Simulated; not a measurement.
# How long does r²SCAN take for C3H3AlSe?

C3H3AlSe has 8 atoms, and is taken here as neutral and with spin multiplicity 1. A run at the r²SCAN-D4/def2-SVP level (107 basis functions) needed 3.6 s, on 2 threads of an Intel Xeon at 2.5 GHz (Skylake/Cascade Lake). Every run below took under ten seconds.

Neighbour distances include: Al–Se 2.25 Å, C–Se 2.44 Å, Al–C 1.94 Å, C–C 1.27 to 1.31 Å. Single points, run with an electronic-structure code. Each run used 2 threads of an Intel Xeon at 2.5 GHz (Skylake/Cascade Lake).
- r²SCAN-D4 (def2-SVP, 107 functions; no search from other starts): 3.6 s; energy −2759.48295 hartree, HOMO–LUMO gap 2.54 eV
- HF (STO-3G, 45 functions): 0.65 s; energy −2726.39670 hartree

No ratio is drawn from the two times, since the runs differ in settings.

The r²SCAN-D4/def2-SVP run was launched with `dft run input.yaml --threads 2 --pin off --max-ram 4350MiB --events-out events.jsonl --progress --plain --runs-dir runs`.

Each time is the wall time of a single run on a host shared with other jobs, which makes it rough. The times of the program are those of a development build of December 2026. Unless noted, its times include a search for a lower state from other starts. Results belong to these settings; their convergence is not shown here.
